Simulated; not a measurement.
# How long does r²SCAN take for AgCl?

The system is a periodic cell of composition AgCl. A run at the r²SCAN level (2 atoms, 10×10×10 k mesh) finished in 21 s, on 1 thread of an Arm Neoverse V1, building on an earlier run. Every run below took under a minute.

Cell: 2 atoms, edges of 4.278 Å, angles of 119.7°, 119.7° and 90.5°, 27.80 Å³ per atom. Single points, run with an electronic-structure code. Settings: a 10×10×10 k mesh; no spin polarisation. Each one ran with 1 thread of an Arm Neoverse V1.

| Method | Basis | Gap (eV) | Pressure (GPa) | Wall time | Notes |
| --- | --- | --- | --- | --- | --- |
| PBE | PAW, 420 eV | 1.29 | 0.0 | 47 s | also forces, stress, bands on a path, DOS, Bader charges, populations and fields on a grid |
| r²SCAN | PAW, 500 eV | 1.68 | – | 21 s | started from an earlier run; also analysis of states |

No ratio is drawn from the two times, since the runs differ in settings.

The r²SCAN run was launched with `dft run input.yaml --threads 1 --pin off --max-ram 2560MiB --backend cpu --events-out ev --progress --plain --runs-dir out`.

Each time is the wall time of a single run on a shared host, where other jobs can slow it. The times of the program are those of a development build of December 2026. Gaps are read on the k mesh, which can miss the band edges. Results belong to these settings; their convergence is not shown here.
